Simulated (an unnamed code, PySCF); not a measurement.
# C3H2ClN at 5 levels of theory: results, times and hardware

C3H2ClN (SMILES N#CC=CCl) has 7 atoms, and is taken here as neutral and with spin multiplicity 1. A run at the CCSD(T)/def2-SVP level (84 basis functions) took 2.8 s in the unnamed code, on 2 threads of an Intel Xeon Platinum 8488C (Sapphire Rapids).

Neighbour distances: C–Cl 1.71 Å, C–N 1.16 Å, C–C 1.34 to 1.42 Å, C–H 1.09 Å. Single points, computed with the unnamed code. Each run used 2 threads of an Intel Xeon Platinum 8488C (Sapphire Rapids).
- MP2 (def2-TZVPP, 194 functions; 9 frozen orbitals): 2.8 s; energy −629.59472 hartree, correlation energy −0.83887 hartree
- CCSD(T) (def2-SVP, 84 functions; 9 frozen orbitals): 2.8 s; energy −629.13187 hartree, correlation energy −0.73064 hartree

No cost ratio is given, since the runs differ in settings.

Another geometry was used too. Neighbour distances: C–Cl 1.71 Å, C–N 1.15 Å, C–C 1.33 to 1.41 Å, C–H 1.08 Å. The geometry need not be a minimum. Single points, run with PySCF 2.14.0. Each run used 1 thread of an Intel Xeon 6975P-C (Granite Rapids).
- PBEsol-D3(BJ) (def2-SVPD, 123 functions; density fitting with cc-pvtz-jkfit): energy −628.39942 hartree, HOMO–LUMO gap 4.15 eV, dipole 4.10 D
- r²SCAN0-D4 (LANL2DZ, 48 functions; core potential): energy −184.99796 hartree, HOMO–LUMO gap 6.58 eV, dipole 4.44 D

Neighbour distances: C–Cl 1.71 Å, C–N 1.15 Å, C–C 1.33 to 1.41 Å, C–H 1.08 Å. Single point, run with the unnamed code. Settings: def2-SVP (84 functions); no search from other starts. r²SCAN-D4 took 0.82 s on 2 threads of an Intel Xeon Platinum 8488C (Sapphire Rapids). Result: energy −630.02465 hartree, HOMO–LUMO gap 4.53 eV.

The CCSD(T)/def2-SVP run was launched with `dft run input.yaml --threads 2 --pin off --max-ram 5220MiB --events-out events.jsonl --progress --plain --runs-dir runs`.

Each time is the wall time of a single run on a host shared with other jobs, which makes it rough. The unnamed code was a development build of December 2026, and later builds may differ in speed. Unless noted, its times include a search for a lower state from other starts. The results hold for the settings shown, and need not be converged.
